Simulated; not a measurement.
# Mo32TeS63 at 3 levels of theory: results, times and hardware

The system is a supercell of composition Mo32TeS63. A run at the HSE06 level (96 atoms, 1×1×1 shifted k mesh) finished in 50 s, on one NVIDIA H100 GPU and 4 threads of an AMD EPYC 7R13 (Zen 3), building on an earlier run. Every run below took under a minute.

Cell: 96 atoms, edges of 12.489, 12.489 and 12.083 Å, angles of 90°, 90° and 120°, 17.00 Å³ per atom. Single points with forces, computed with an electronic-structure code. Settings: no spin polarisation. Hardware for each run: one NVIDIA H100 GPU and 4 threads of an AMD EPYC 7R13 (Zen 3).

| Method | Basis | k mesh | Gap (eV) | Largest force (eV/Å) | Wall time | Notes |
| --- | --- | --- | --- | --- | --- | --- |
| PBE | PAW (an earlier set), 420 eV | 2×2×2 shifted | 1.04 | 0.040 | 19 s | started from an earlier run; also populations and analysis of states |
| r²SCAN | PAW (an earlier set), 500 eV | 1×1×1 shifted | 1.39 | 0.339 | 11 s |  |
| HSE06 | PAW (an earlier set), 420 eV | 1×1×1 shifted | 1.85 | 0.691 | 50 s | started from an earlier run; also populations and analysis of states |

No ratio to PBE is drawn for r²SCAN or HSE06, since the runs differ in settings.

Each time is the wall time of a single run on a shared host, where other jobs can slow it. Other jobs may have used the GPU too. The times of the program are those of a development build of December 2026. Gaps lie between the cell's highest filled and lowest empty level on the k mesh. Results belong to these settings; their convergence is not shown here.
